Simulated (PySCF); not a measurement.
C9H13FO2 at 2 levels of theory: results, times and hardware

C9H13FO2 (SMILES C=CC1CC(F)CC1OC(C)=O) has 25 atoms, and is taken here as neutral and with spin multiplicity 1. An NMR calculation at the PBE0/pcSseg-1 level (269 basis functions) needed 64 s in PySCF, on 2 threads of an Intel Xeon 6975P-C (Granite Rapids).

Neighbour distances: C–F 1.38 Å, C–O 1.20 to 1.43 Å, C–C 1.33 to 1.54 Å, C–H 1.09 to 1.10 Å. NMR calculations, run with PySCF 2.14.0 (with in-house routines). Settings: pcSseg-1 (269 functions); density fitting. Each one ran with 2 threads of an Intel Xeon 6975P-C (Granite Rapids).

Method  Mean C shielding (ppm)  Mean H shielding (ppm)  HOMO–LUMO gap (eV)  Wall time  Notes
PBE     94.2                    27.85                   5.37                71 s
PBE0    99.2                    27.95                   7.68                64 s       also field gradients and fields on a grid

No ratio is drawn from the two times, since the runs differ in settings.

Times are wall-clock times, each measured once on a host shared with other jobs, which makes it rough. Results belong to these settings; their convergence is not shown here.
